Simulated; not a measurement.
# Timings for C5H7ClF2: r²SCAN, CCSD(T) and more

C5H7ClF2 (SMILES CC=CCC(F)(F)Cl) has 15 atoms, and is taken here as neutral and with spin multiplicity 1. A run at the CCSD(T)/def2-SVP level (151 basis functions) took 52 s, on 4 threads of an Arm Neoverse V1.

Neighbour distances: C–Cl 1.80 Å, C–F 1.35 Å, C–C 1.34 to 1.52 Å, C–H 1.09 to 1.10 Å. Single points, computed with an electronic-structure code. Each one ran with 4 threads of an Arm Neoverse V1.

| Method | Basis | Energy (hartree) | Correlation energy (hartree) | Wall time | Notes |
| --- | --- | --- | --- | --- | --- |
| MP2 | def2-TZVPP (357 functions) | −853.46444 | −1.51620 | 12 s | 12 frozen orbitals |
| CCSD(T) | def2-SVP (151 functions) | −852.61346 | −1.28665 | 52 s | 12 frozen orbitals |

No cost ratio is given, since the runs differ in settings.

Another geometry was used too. Neighbour distances: C–Cl 1.79 Å, C–F 1.35 Å, C–C 1.32 to 1.52 Å, C–H 1.08 to 1.09 Å. Single point, run with an electronic-structure code. Settings: def2-SVP (151 functions); no search from other starts. r²SCAN-D4 took 1.9 s on 4 threads of an Arm Neoverse V1. Result: energy −853.94810 hartree.

The CCSD(T)/def2-SVP run was launched with `dft run input.yaml --threads 4 --pin off --max-ram 7830MiB --events-out events.jsonl --progress --plain --runs-dir runs`.

Times are wall-clock times, each measured once on a shared host, where other jobs can slow it. The program was a development build of December 2026, and later builds may differ in speed. Unless noted, its times include a search for a lower state from other starts. The results hold for the settings shown, and need not be converged.
